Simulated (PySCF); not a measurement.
# C3H11B3: results and run times by method

C3H11B3 (SMILES BCBB(C)C) has 17 atoms, and is taken here as neutral and with spin multiplicity 1. An NMR calculation at the B3LYP/def2-SVPD level (208 basis functions) needed 18 s in PySCF, on 1 thread of an Arm Neoverse V2.

Neighbour distances: B–C 1.56 to 1.59 Å, B–B 1.64 Å, C–H 1.09 Å, B–H 1.17 to 1.18 Å. NMR calculations with field gradients, computed with PySCF 2.14.0 (with in-house routines). Settings: density fitting. Each one ran with 1 thread of an Arm Neoverse V2.
- B3LYP (def2-SVPD, 208 functions): 18 s; mean C shielding 163.9 ppm, mean H shielding 28.40 ppm, HOMO–LUMO gap 5.27 eV
- PBE0 (pcSseg-1, 157 functions; also fields on a grid): 21 s; mean C shielding 156.9 ppm, mean H shielding 28.10 ppm, HOMO–LUMO gap 5.66 eV

No cost ratio is given, since the runs differ in settings.

Each time is the wall time of a single run on a shared host, where other jobs can slow it. The results hold for the settings shown, and need not be converged.
